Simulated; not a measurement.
# What PBE and r²SCAN cost for Hf3Cu

The system is a crystal of composition Hf3Cu. A run at the r²SCAN level (8 atoms, 6×6×6 k mesh) finished in 31 s, on 1 thread of an Intel Xeon Platinum 8375C (Ice Lake). Every run below took under a minute.

Starting cell: 8 atoms, space group Pm-3n, edges of 5.176 Å, angles of 90°, 17.33 Å³ per atom. Relaxation of cell and atoms, computed with an electronic-structure code. Settings: plane waves to 420 eV with PAW; a 3×3×3 k mesh; no spin polarisation. PBE took 21 s on 1 thread of an Intel Xeon Platinum 8375C (Ice Lake). Result: relaxed volume 19.73 Å³/atom, no gap.

Another cell: 8 atoms, space group Pm-3n, edges of 5.395 Å, angles of 90°, 19.63 Å³ per atom. Single point with forces and stress, run with an electronic-structure code. Settings: plane waves to 500 eV with PAW; a 6×6×6 k mesh; no spin polarisation. r²SCAN took 31 s on 1 thread of an Intel Xeon Platinum 8375C (Ice Lake). Result: no gap, pressure −2.1 GPa.

The r²SCAN run was launched with `dft run input.yaml --threads 1 --pin off --max-ram 2560MiB --backend cpu --events-out ev --progress --plain --runs-dir out`.

Times are wall-clock times, each measured once on a shared host, where other jobs can slow it. The times of the program are those of a development build of December 2026. Results belong to these settings; their convergence is not shown here.
